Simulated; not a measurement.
# The cost of calculations on C2H3BS

C2H3BS has 7 atoms, and is taken here as neutral and with spin multiplicity 1. A run at the CCSD(T)/def2-TZVPP level (177 basis functions) finished in 27 s, on 2 threads of an Arm Neoverse V2. Every run below took under a minute.

Neighbour distances include: C–S 1.78 Å, B–S 1.86 Å, C–C 1.35 Å, B–C 1.51 to 1.89 Å. Single points, computed with an electronic-structure code. Settings: def2-TZVPP (177 functions). Each one ran with 2 threads of an Arm Neoverse V2.

| Method | Energy (hartree) | Correlation energy (hartree) | HOMO–LUMO gap (eV) | Wall time | Notes |
| --- | --- | --- | --- | --- | --- |
| PBE-D4 | −500.75183 | – | – | 1.5 s |  |
| r²SCAN-D4 | −500.96964 | – | – | 3.3 s |  |
| B3LYP-D4 | −501.09014 | – | – | 2.0 s |  |
| PBE0-D4 | −500.79531 | – | 5.30 | 2.0 s |  |
| ωB97M-V | −500.99357 | – | – | 6.5 s |  |
| CCSD(T) | −500.34240 | −0.64738 | – | 27 s | 8 frozen orbitals |

On like hardware and at like settings, r²SCAN-D4 took about 2.2 times as long as PBE-D4, ωB97M-V about 4.3 times and CCSD(T) about 18 times.

The CCSD(T) run was launched with `dft run in.yaml --threads 2 --pin off --events-out ev --progress --plain --max-ram 4352MiB`.

Each time is the wall time of a single run on a host shared with other jobs, which makes it rough. The times of the program are those of a development build of December 2026. Unless noted, its times include a search for a lower state from other starts. Results belong to these settings; their convergence is not shown here.
